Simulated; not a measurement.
# Timings for C2H5NO2: PBE, CCSD(T) and more

C2H5NO2 (SMILES NC(=O)CO) has 10 atoms, and is taken here as neutral and with spin multiplicity 1. A run at the CCSD(T)/def2-TZVPP level (225 basis functions) took 88 s, on 4 threads of an Arm Neoverse V2. Every run below took under five minutes.

Neighbour distances include: C–O 1.21 to 1.41 Å, C–N 1.35 Å, C–C 1.52 Å, O–H 0.96 Å. Single points, computed with an electronic-structure code. Each one ran with 4 threads of an Arm Neoverse V2.

| Method | Basis | Energy (hartree) | Correlation energy (hartree) | HOMO–LUMO gap (eV) | Dipole (D) | Wall time | Notes |
| --- | --- | --- | --- | --- | --- | --- | --- |
| PBE-D4 | def2-TZVPP (225 functions) | −284.24061 | – | 5.11 | 3.13 | 1.6 s | also forces |
| r²SCAN-D4 | def2-TZVPP (225 functions) | −284.40754 | – | 5.76 | 3.19 | 3.0 s | also forces |
| PBE0-D4 | def2-TZVPP (225 functions) | −284.24515 | – | 7.70 | – | 1.6 s |  |
| ωB97M-V | def2-TZVPP (225 functions) | −284.45772 | – | 11.58 | 3.20 | 6.5 s | also forces |
| ωB97X-V | def2-TZVPP (225 functions) | −284.46385 | – | 12.12 | – | 4.6 s |  |
| B2PLYP | def2-TZVPP (225 functions) | −284.34660 | – | – | – | 3.5 s | 5 frozen orbitals |
| MP2 | def2-QZVPP (435 functions) | −284.04902 | −1.08004 | – | – | 16 s | 5 frozen orbitals |
| CCSD(T) | def2-TZVPP (225 functions) | −284.02205 | −1.06611 | – | – | 88 s | 5 frozen orbitals |

With matching settings and hardware, r²SCAN-D4/def2-TZVPP took about 1.9 times as long as PBE-D4/def2-TZVPP, and ωB97M-V/def2-TZVPP about 4.1 times. No ratio to PBE-D4/def2-TZVPP is drawn for the other higher levels, since the runs differ in settings.

Neighbour distances at the start include: C–O 1.23 to 1.42 Å, C–N 1.36 Å, C–C 1.54 Å, O–H 0.97 Å. Geometry optimisations, run with an electronic-structure code.

| Method | Basis | Energy (hartree) | Dipole (D) | Wall time | Hardware |
| --- | --- | --- | --- | --- | --- |
| PBE-D4 | def2-SVP (95 functions) | −283.90541 | 3.05 | 5.8 s | 4 threads, Arm Neoverse V1 |
| r²SCAN-D4 | def2-TZVPP (225 functions) | −284.40773 | 3.16 | 67 s | 4 threads, Arm Neoverse N1 |
| B3LYP-D4 | def2-TZVPP (225 functions) | −284.56917 | 3.18 | 50 s | 4 threads, Arm Neoverse N1 |

No ratio to PBE-D4/def2-SVP is drawn for r²SCAN-D4/def2-TZVPP or B3LYP-D4/def2-TZVPP, since the runs differ in hardware and settings.

The CCSD(T)/def2-TZVPP run was launched with `dft run in.yaml --threads 4 --pin off --events-out ev --progress --plain --max-ram 10444MiB`.

Times are wall-clock times, each measured once on a host shared with other jobs, which makes it rough. The times of the program are those of a development build of December 2026. Unless noted, its times include a search for a lower state from other starts. The results hold for the settings shown, and need not be converged.
